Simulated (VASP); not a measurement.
# How long does r²SCAN take for NbCd3?

The system is a crystal of composition NbCd3. A relaxation of cell and atoms at the r²SCAN level (4 atoms, 10×10×10 k mesh) needed 20 min in VASP, with 1 MPI rank on an AMD EPYC (Zen 5).

Starting cell: 4 atoms, space group Pm-3m, edges of 4.215 Å, angles of 90°, 18.72 Å³ per atom. Relaxations of cell and atoms, computed with VASP 6.6.1. Settings: plane waves to 600 eV with PAW (Cd, Nb_sv); no spin polarisation.

| Method | k mesh | Relaxed volume (Å³/atom) | Gap (eV) | Wall time | Hardware |
| --- | --- | --- | --- | --- | --- |
| PBE | 8×8×8 | 20.07 | none | 2.3 min | 1 MPI rank, Intel Xeon |
| PBEsol | 8×8×8 | 19.02 | none | 1.9 min | 1 MPI rank, Intel Xeon |
| r²SCAN | 10×10×10 | 19.58 | none | 20 min | 1 MPI rank, AMD EPYC (Zen 5) |

No ratio to PBE is drawn for r²SCAN, since the runs differ in hardware and settings. The time of r²SCAN includes a first step with PBE, which took 90 s.

Each step of the r²SCAN run was launched with `mpirun -np 1 vasp_std > vasp.out`.

Each time is the wall time of a single run on a shared host, where other jobs can slow it. The results hold for the settings shown, and need not be converged.
